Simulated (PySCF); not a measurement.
# Timings for C3H10OSi: PBE, B3LYP and more

C3H10OSi (SMILES C[SiH2]CCO) has 15 atoms, and is taken here as neutral and with spin multiplicity 1. An NMR calculation at the B3LYP/pcSseg-1 level (142 basis functions) finished in 12 s in PySCF, on 1 thread of an Arm Neoverse V1.

Neighbour distances include: Si–C 1.88 to 1.90 Å, C–O 1.41 Å, C–C 1.52 Å, Si–H 1.50 Å. NMR calculations, computed with PySCF 2.14.0 (with in-house routines). Settings: pcSseg-1 (142 functions); density fitting. Hardware for each run: 1 thread of an Arm Neoverse V1.
- BLYP: 19 s; mean C shielding 147.0 ppm, mean H shielding 29.55 ppm, HOMO–LUMO gap 6.29 eV
- PBE: 19 s; mean C shielding 152.8 ppm, mean H shielding 29.36 ppm, HOMO–LUMO gap 6.37 eV
- B3LYP: 12 s; mean C shielding 152.5 ppm, mean H shielding 29.62 ppm, HOMO–LUMO gap 8.30 eV
- PBE0: 12 s; mean C shielding 159.0 ppm, mean H shielding 29.49 ppm, HOMO–LUMO gap 8.87 eV
- ωB97X-D: 16 s; mean C shielding 159.5 ppm, mean H shielding 29.64 ppm, HOMO–LUMO gap 12.63 eV

On like hardware and at like settings, PBE0 took about 0.65 times as long as PBE. A ratio under one can come from fewer iterations or a quieter host.

Times are wall-clock times, each measured once on a host shared with other jobs, which makes it rough. The results hold for the settings shown, and need not be converged.
